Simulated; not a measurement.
# The cost of calculations on CH8N3V

CH8N3V (SMILES [CH3][V](=[NH])([NH2])[NH2]) has 13 atoms, and is taken here as neutral and with spin multiplicity 3, which need not be its ground state. A run at the PBE0/def2-SVPD level (178 basis functions) needed 56 s, on 2 threads of an Arm Neoverse V2.

Neighbour distances: V–N 1.60 to 1.82 Å, V–C 2.03 Å, N–H 1.01 to 1.02 Å, C–H 1.10 to 1.11 Å. Single point, run with an electronic-structure code. Settings: def2-SVPD (178 functions); unrestricted. PBE0 took 56 s on 2 threads of an Arm Neoverse V2. Result: energy −1150.37957 hartree.

Another geometry was used too. Neighbour distances: V–N 1.59 to 1.75 Å, V–C 2.04 Å, N–H 1.02 Å, C–H 1.09 to 1.10 Å. Single point, computed with an electronic-structure code. Settings: def2-SVP (127 functions); unrestricted; no search from other starts. r²SCAN-D4 took 19 s on 2 threads of an Arm Neoverse V2. Result: energy −1150.65911 hartree.

The PBE0/def2-SVPD run was launched with `dft run input.yaml --threads 2 --pin off --max-ram 6090MiB --events-out events.jsonl --progress --plain --runs-dir runs`.

Times are wall-clock times, each measured once on a shared host, where other jobs can slow it. The times of the program are those of a development build of December 2026. Unless noted, its times include a search for a lower state from other starts. The results hold for the settings shown, and need not be converged.
